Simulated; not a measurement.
# How long does CCSD(T) take for CH6Al2?

CH6Al2 has 9 atoms, and is taken here as neutral and with spin multiplicity 1. A run at the CCSD(T)/def2-TZVPP level (199 basis functions) needed 33 s, on 2 threads of an Arm Neoverse V2. Every run below took under a minute.

Neighbour distances: Al–Al 2.66 Å, Al–C 1.91 to 1.99 Å, Al–H 1.58 to 1.66 Å, C–H 1.09 Å. Single points, run with an electronic-structure code. Settings: def2-TZVPP (199 functions). Hardware for each run: 2 threads of an Arm Neoverse V2.
- PBE-D4: 2.5 s; energy −526.23307 hartree
- r²SCAN-D4: 5.5 s; energy −526.49063 hartree
- B3LYP-D4: 2.9 s; energy −526.63629 hartree
- PBE0-D4: 3.1 s; energy −526.29141 hartree, HOMO–LUMO gap 5.29 eV
- ωB97M-V: 10 s; energy −526.50115 hartree
- CCSD(T) (11 frozen orbitals): 33 s; energy −525.60377 hartree, correlation energy −0.40790 hartree

On like hardware and at like settings, r²SCAN-D4 took about 2.2 times as long as PBE-D4, ωB97M-V about 4.0 times and CCSD(T) about 13 times.

The CCSD(T) run was launched with `dft run in.yaml --threads 2 --pin off --events-out ev --progress --plain --max-ram 4352MiB`.

Each time is the wall time of a single run on a shared host, where other jobs can slow it. The times of the program are those of a development build of December 2026. Unless noted, its times include a search for a lower state from other starts. The results hold for the settings shown, and need not be converged.
